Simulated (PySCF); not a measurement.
# How long does CISD take for CH2FO?

CH2FO (SMILES [O]CF) has 5 atoms, and is taken here as neutral and with spin multiplicity 4, which need not be its ground state. A run at the CISD/STO-3G level (17 basis functions) finished in 1.1 s in PySCF, on 1 thread of an Arm Neoverse V1. Every run below took under ten seconds.

Neighbour distances: C–F 1.38 Å, C–O 1.30 Å, C–H 1.11 Å. Single points, computed with PySCF 2.14.0. Settings: STO-3G (17 functions); unrestricted.

| Method | Energy (hartree) | Correlation energy (hartree) | Dipole (D) | Wall time | Hardware | Notes |
| --- | --- | --- | --- | --- | --- | --- |
| PBE | −210.68491 | – | 0.59 | 9.3 s | 1 thread, Arm Neoverse V1 |  |
| SVWN5 | −209.33755 | – | 0.68 | 3.9 s | 1 thread, Arm Neoverse V1 |  |
| r²SCAN | −210.83692 | – | 0.67 | 9.6 s | 1 thread, Arm Neoverse V1 |  |
| B3LYP | −210.88402 | – | 0.67 | 5.7 s | 1 thread, Arm Neoverse V1 |  |
| PBE0 | −210.70662 | – | 0.71 | 5.4 s | 1 thread, Arm Neoverse V1 |  |
| B2PLYP | −210.60291 | – | – | 4.8 s | 1 thread, Arm Neoverse V2 | 3 frozen orbitals |
| MP2 | −210.00031 | −0.09157 | – | 0.84 s | 1 thread, Arm Neoverse V1 | 3 frozen orbitals |
| CISD | −210.03996 | −0.13122 | – | 1.1 s | 1 thread, Arm Neoverse V1 | 3 frozen orbitals |

On like hardware and at like settings, r²SCAN took about as long as PBE, and PBE0 about 0.58 times as long. A ratio under one can come from fewer iterations or a quieter host. No ratio to PBE is drawn for B2PLYP, MP2 or CISD, because of different hardware or a very short run.

The CISD run was launched with `OMP_NUM_THREADS=1 python input.py`.

Each time is the wall time of a single run on a shared host, where other jobs can slow it. Results belong to these settings; their convergence is not shown here.
